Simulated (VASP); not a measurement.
# The cost of calculations on MgCd3

The system is a crystal of composition MgCd3. A relaxation of cell and atoms at the r²SCAN level (4 atoms, 9×9×3 k mesh) finished in 9.8 min in VASP, with 1 MPI rank on an Intel Xeon 6975P-C (Granite Rapids).

Starting cell: 4 atoms, space group P-6m2, edges of 3.135, 3.135 and 10.038 Å, angles of 90°, 90° and 120°, 21.35 Å³ per atom. Relaxations of cell and atoms, computed with VASP 6.6.1. Settings: plane waves to 600 eV with PAW (Cd, Mg); no spin polarisation.

| Method | k mesh | Relaxed volume (Å³/atom) | Gap (eV) | Wall time | Hardware |
| --- | --- | --- | --- | --- | --- |
| LDA | 9×9×3 | 19.83 | none | 3.3 min | 1 MPI rank, Intel Xeon 6975P-C (Granite Rapids) |
| r²SCAN | 9×9×3 | 21.42 | none | 9.8 min | 1 MPI rank, Intel Xeon 6975P-C (Granite Rapids) |
| r²SCAN | 15×15×4 | 21.46 | none | 74 min | 1 MPI rank, AMD EPYC (Zen 5) |

No ratio to LDA is drawn for r²SCAN (9×9×3 mesh) or r²SCAN (15×15×4 mesh), because of different hardware or settings or possibly different numbers of steps. The cell relaxes to 21.42 Å³ per atom with r²SCAN (9×9×3 mesh), against 19.83 with LDA. The times of r²SCAN (9×9×3 mesh) and r²SCAN (15×15×4 mesh) include a first step with PBE, which took 25 s and 86 s. A busy host probably lengthened the run of r²SCAN (9×9×3 mesh).

Each step of the r²SCAN (9×9×3 mesh) run was launched with `mpirun -np 1 vasp_std > vasp.out`.

Each time is the wall time of a single run on a host shared with other jobs, which makes it rough. Results belong to these settings; their convergence is not shown here.
